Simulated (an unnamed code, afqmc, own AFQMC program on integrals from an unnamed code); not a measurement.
# How long does MP2 take for CH5ClFN2Ta?

CH5ClFN2Ta has 11 atoms, and is taken here as neutral and with spin multiplicity 3, which need not be its ground state. A run at the MP2/def2-QZVPP level (529 basis functions) finished in 39 s in the unnamed code, on one NVIDIA H100 GPU and 1 thread of an AMD EPYC 7R13 (Zen 3).

Neighbour distances include: Ta–Cl 2.34 Å, Ta–F 1.90 Å, Ta–N 1.76 to 1.96 Å, C–N 1.42 Å. The geometry need not be a minimum. Single points, run with the unnamed code. Settings: unrestricted; core potential. Each one ran with one NVIDIA H100 GPU and 1 thread of an AMD EPYC 7R13 (Zen 3).

| Method | Basis | Energy (hartree) | Correlation energy (hartree) | Wall time | Notes |
| --- | --- | --- | --- | --- | --- |
| PBE | def2-TZVP (231 functions) | −767.43500 | – | 16 s |  |
| r²SCAN | def2-TZVP (231 functions) | −767.74618 | – | 48 s |  |
| B3LYP | def2-TZVP (231 functions) | −767.90535 | – | 14 s |  |
| PBE0 | def2-TZVP (231 functions) | −767.43225 | – | 18 s |  |
| ωB97M-V | def2-TZVP (231 functions) | −767.66440 | – | 28 s |  |
| B2PLYP | def2-TZVP (231 functions) | −767.36566 | – | 18 s | 13 frozen orbitals |
| MP2 | def2-TZVPP (292 functions) | −766.37553 | −1.14905 | 29 s | 13 frozen orbitals |
| MP2 | def2-QZVPP (529 functions) | −766.49266 | −1.24071 | 39 s | 13 frozen orbitals |

No ratio to PBE/def2-TZVP is drawn for the higher levels, because of different settings or searches for a lower state.

The geometry is the same as above. Single point, run with afqmc (an in-house AFQMC program). Settings: def2-SVP (131 functions); unrestricted; 38 correlated electrons; integrals made beforehand. AFQMC/CISD (phaseless, with the CISD trial state; statistical error 0.94 millihartree) result: energy −765.71255 hartree.

The MP2/def2-QZVPP run was launched with `dft run in.yaml --threads 1 --pin off --events-out ev --progress --plain --max-ram 16896MiB --backend cuda --devices 0, --max-vram 18GiB`.

Each time is the wall time of a single run on a shared host, where other jobs can slow it. Other jobs may have used the GPU too. The unnamed code was a development build of December 2026, and later builds may differ in speed. Unless noted, its times include a search for a lower state from other starts. The results hold for the settings shown, and need not be converged.
